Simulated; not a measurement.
# GaAlO: results and run times by method

GaAlO has 3 atoms, and is taken here with a charge of +1 and with spin multiplicity 2. A run at the RPA@PBE/cc-pVTZ level (107 basis functions) needed 19 s, on one NVIDIA H100 GPU and 2 threads of an AMD EPYC 7R13 (Zen 3). Every run below took under a minute.

Neighbour distances: Ga–Al 2.69 Å, Ga–O 1.66 Å. Single points, run with an electronic-structure code. Settings: unrestricted.

| Method | Basis | Energy (hartree) | Correlation energy (hartree) | Wall time | Hardware | Notes |
| --- | --- | --- | --- | --- | --- | --- |
| BLYP | cc-pVDZ (59 functions) | −2242.22359 | – | 9.0 s | 1 thread, AMD EPYC 7R13 (Zen 3) |  |
| PBE | cc-pVDZ (59 functions) | −2241.63976 | – | 7.5 s | 1 thread, AMD EPYC 7R13 (Zen 3) |  |
| r²SCAN | cc-pVDZ (59 functions) | −2242.05232 | – | 15 s | 1 thread, AMD EPYC 7R13 (Zen 3) |  |
| HF | cc-pVDZ (59 functions) | −2239.71122 | – | 10 s | 1 thread, AMD EPYC 7R13 (Zen 3) |  |
| B3LYP | cc-pVDZ (59 functions) | −2242.20205 | – | 10 s | 1 thread, AMD EPYC 7R13 (Zen 3) |  |
| PBE0 | cc-pVDZ (59 functions) | −2241.68085 | – | 8.5 s | 1 thread, AMD EPYC 7R13 (Zen 3) |  |
| ωB97M-V | cc-pVDZ (59 functions) | −2241.99982 | – | 31 s | 1 thread, AMD EPYC 7R13 (Zen 3) |  |
| B2PLYP | cc-pVDZ (59 functions) | −2241.53428 | – | 12 s | 1 thread, AMD EPYC 7R13 (Zen 3) | 20 frozen orbitals |
| RPA@PBE | cc-pVDZ (59 functions) | −2240.08407 | −0.47335 | 13 s | 1 thread, AMD EPYC 7R13 (Zen 3) | 20 frozen orbitals |
| RPA@PBE | cc-pVTZ (107 functions) | −2240.28618 | −0.57600 | 19 s | 1 × NVIDIA H100 + 2 threads, AMD EPYC 7R13 (Zen 3) | 20 frozen orbitals |

No ratio to PBE/cc-pVDZ is drawn for the higher levels, because of different hardware or settings or searches for a lower state.

The RPA@PBE/cc-pVTZ run was launched with `dft run in.yaml --threads 2 --pin off --events-out ev --progress --plain --max-ram 24576MiB --backend cuda --devices 0, --max-vram 18GiB`.

Times are wall-clock times, each measured once on a host shared with other jobs, which makes it rough. Other jobs may have used the GPU too. The times of the program are those of a development build of December 2026. Unless noted, its times include a search for a lower state from other starts. The results hold for the settings shown, and need not be converged.
